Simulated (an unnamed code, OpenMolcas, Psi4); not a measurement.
# What PBE cost for SiH4O2

SiH4O2 has 7 atoms, and is taken here with a charge of +1 and with spin multiplicity 2.

Neighbour distances: Si–O 1.64 Å, Si–H 1.48 Å, O–H 0.96 Å. Single points, computed with the unnamed code. Settings: def2-SVPD (102 functions); unrestricted. Each one ran with 1 thread of an Intel Xeon 6975P-C (Granite Rapids).

| Method | Energy (hartree) | Correlation energy (hartree) | Wall time | Notes |
| --- | --- | --- | --- | --- |
| PBE | −441.52077 | – | 7.5 s |  |
| SVWN5 | −439.57973 | – | 4.5 s |  |
| r²SCAN | −441.72539 | – | 16 s |  |
| HF | −440.47548 | – | 10 s |  |
| B3LYP | −441.84304 | – | 9.6 s |  |
| PBE0 | −441.53331 | – | 13 s |  |
| ωB97M-V | −441.73757 | – | 62 s |  |
| B2PLYP | −441.56329 | – | 24 s | 7 frozen orbitals |
| MP2 | −440.92114 | −0.44565 | 9.9 s | 7 frozen orbitals |
| RPA@PBE | −441.22768 | −0.81812 | 14 s | 7 frozen orbitals |
| BCCD(T) | −440.98862 | −0.51314 | 5.2 min | 7 frozen orbitals |

No ratio to PBE is drawn for the higher levels, because of different settings or searches for a lower state. MP2 gives 87 % of the correlation energy of BCCD(T).

The geometry is the same as above. Single points, run with Psi4 1.11. Settings: def2-SVPD (102 functions); unrestricted.

| Method | Energy (hartree) | Correlation energy (hartree) | Hardware | Notes |
| --- | --- | --- | --- | --- |
| revPBE | −441.72356 | – | 1 thread, AMD EPYC 7B13 (Zen 3) |  |
| r²SCAN | −441.72537 | – | 1 thread, AMD EPYC 7B13 (Zen 3) |  |
| HF | −440.45483 | – | 1 thread, AMD EPYC 7R43 (Zen 3) | also forces |
| ωB97X | −441.76308 | – | 1 thread, AMD EPYC 7B13 (Zen 3) |  |
| DSD-PBEP86 | −441.24878 | – | 1 thread, Intel Xeon Platinum 8259CL (Cascade Lake) | 7 frozen orbitals; density fitting for correlation |
| MP2 | −440.94674 | −0.49192 | 1 thread, AMD EPYC 7R43 (Zen 3) | 7 frozen orbitals |
| MP3 | −440.95456 | −0.49974 | 1 thread, Intel Xeon Platinum 8259CL (Cascade Lake) | 7 frozen orbitals |
| CCSD(T) | −440.98851 | −0.53368 | 1 thread, Intel Xeon Platinum 8259CL (Cascade Lake) | 7 frozen orbitals |

MP2 gives 92 % of the correlation energy of CCSD(T). The T1 diagnostic reaches 0.076, so coupled cluster is less dependable here than usual.

The geometry is the same as above. Single points, computed with OpenMolcas 26.06. Settings: def2-SVPD (102 functions); unrestricted. Hardware for each run: 1 thread of an Intel Xeon Platinum 8259CL (Cascade Lake).

| Method | Energy (hartree) |
| --- | --- |
| PBE | −441.52077 |
| r²SCAN | −441.72539 |
| HF | −440.45483 |
| B3LYP | −441.84304 |

The CCSD(T) run was launched with `python run.py`.

Each time is the wall time of a single run on a shared host, where other jobs can slow it. The times of the unnamed code are those of a development build of December 2026. Unless noted, its times include a search for a lower state from other starts. The results hold for the settings shown, and need not be converged.
